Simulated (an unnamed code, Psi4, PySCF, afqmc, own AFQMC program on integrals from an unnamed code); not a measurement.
# How long does CCSD(T) take for CH6BN?

CH6BN has 9 atoms, and is taken here as neutral and with spin multiplicity 1. A run at the CCSD(T)/def2-TZVPP level (177 basis functions) finished in 7.5 s in the unnamed code, on 8 threads of an Arm Neoverse V1.

Neighbour distances include: C–N 1.44 Å, B–N 1.38 Å, N–H 1.01 Å, C–H 1.09 Å. The geometry need not be a minimum. Single points, run with the unnamed code. Hardware for each run: 8 threads of an Arm Neoverse V1.

| Method | Basis | Energy (hartree) | Correlation energy (hartree) | HOMO–LUMO gap (eV) | Wall time | Notes |
| --- | --- | --- | --- | --- | --- | --- |
| BLYP-D4 | def2-TZVPP (177 functions) | −121.33741 | – | – | 0.55 s |  |
| PBE-D4 | def2-TZVPP (177 functions) | −121.21634 | – | – | 0.55 s |  |
| B97M-V | def2-TZVPP (177 functions) | −121.38699 | – | – | 1.9 s |  |
| r²SCAN-D4 | def2-TZVPP (177 functions) | −121.30957 | – | – | 1.1 s |  |
| B3LYP-D4 | def2-TZVPP (177 functions) | −121.40943 | – | – | 0.65 s |  |
| PBE0-D4 | def2-TZVPP (177 functions) | −121.23653 | – | 8.14 | 0.65 s |  |
| ωB97M-V | def2-TZVPP (177 functions) | −121.31891 | – | – | 1.9 s |  |
| B2PLYP | def2-TZVPP (177 functions) | −121.27650 | – | – | 1.0 s | 3 frozen orbitals |
| MP2 | def2-QZVPP (351 functions) | −121.10536 | −0.53139 | – | 3.6 s | 3 frozen orbitals |
| RPA@PBE | def2-TZVPP (177 functions) | −121.39421 | −0.85561 | – | 1.1 s | 3 frozen orbitals |
| CCSD(T) | def2-TZVPP (177 functions) | −121.12034 | −0.55256 | – | 7.5 s | 3 frozen orbitals |

At the same numerical settings on the same kind of machine, B2PLYP/def2-TZVPP took about 0.51 times as long as B97M-V/def2-TZVPP, RPA@PBE/def2-TZVPP about 0.59 times and CCSD(T)/def2-TZVPP about 3.9 times. A ratio under one can come from fewer iterations or a quieter host. No ratio to B97M-V/def2-TZVPP is drawn for B3LYP-D4/def2-TZVPP, PBE0-D4/def2-TZVPP or MP2/def2-QZVPP, because of different settings or a very short run.

Another geometry was used too. Neighbour distances include: C–N 1.50 Å, B–N 1.39 Å, N–H 1.05 Å, C–H 1.11 Å. Single point, computed with PySCF 2.14.0. Settings: cc-pVTZ-DK (174 functions); sfX2C; density fitting; G₀W₀@HF on 1 thread of an Arm Neoverse V2. Result: HOMO–LUMO gap 13.35 eV.

The GW gap is that between quasiparticle levels.

Another geometry was used too. Neighbour distances include: C–N 1.44 Å, B–N 1.39 Å, N–H 1.01 Å, C–H 1.10 Å. Single point, run with afqmc (an in-house AFQMC program). Settings: def2-TZVP (129 functions); 18 correlated electrons; integrals made beforehand; AFQMC/CISD (phaseless, with the CISD trial state; statistical error 0.29 millihartree) on one NVIDIA H100 GPU and 2 threads of an AMD EPYC 7R13 (Zen 3). Result: energy −121.10486 hartree.

Another geometry was used too. Neighbour distances include: C–N 1.43 Å, B–N 1.58 Å, N–H 1.02 Å, C–H 1.09 to 1.13 Å. Single points, run with Psi4 1.11.

| Method | Basis | Energy (hartree) | Correlation energy (hartree) | HOMO–LUMO gap (eV) | Dipole (D) | Hardware | Notes |
| --- | --- | --- | --- | --- | --- | --- | --- |
| HF | cc-pVDZ (72 functions) | −120.45949 | – | 12.44 | 1.82 | 1 thread, Intel Xeon 6975P-C (Granite Rapids) | also forces |
| B3LYP | 6-31G* (57 functions) | −121.28723 | – | 5.51 | 1.89 | 1 thread, AMD EPYC 9R45 (Zen 5) | Cartesian functions |
| DSD-PBEP86 | cc-pVDZ (72 functions) | −121.00815 | – | – | – | 1 thread, Intel Xeon Platinum 8488C (Sapphire Rapids) | 3 frozen orbitals; density fitting for correlation |
| MP2 | cc-pVDZ (72 functions) | −120.87354 | −0.41405 | – | – | 1 thread, Intel Xeon 6975P-C (Granite Rapids) | 3 frozen orbitals |
| MP3 | cc-pVDZ (72 functions) | −120.90655 | −0.44706 | – | – | 1 thread, Intel Xeon Platinum 8488C (Sapphire Rapids) | 3 frozen orbitals |
| CCSD | cc-pVDZ (72 functions) | −120.91647 | −0.45698 | – | – | 1 thread, Intel Xeon 6975P-C (Granite Rapids) | 3 frozen orbitals |

MP2/cc-pVDZ gives 91 % of the correlation energy of CCSD/cc-pVDZ.

The CCSD(T)/def2-TZVPP run was launched with `dft run in.yaml --threads 8 --pin off --events-out ev --progress --plain --max-ram 19148MiB`.

Each time is the wall time of a single run on a shared host, where other jobs can slow it. The unnamed code was a development build of December 2026, and later builds may differ in speed. Unless noted, its times include a search for a lower state from other starts. The results hold for the settings shown, and need not be converged.
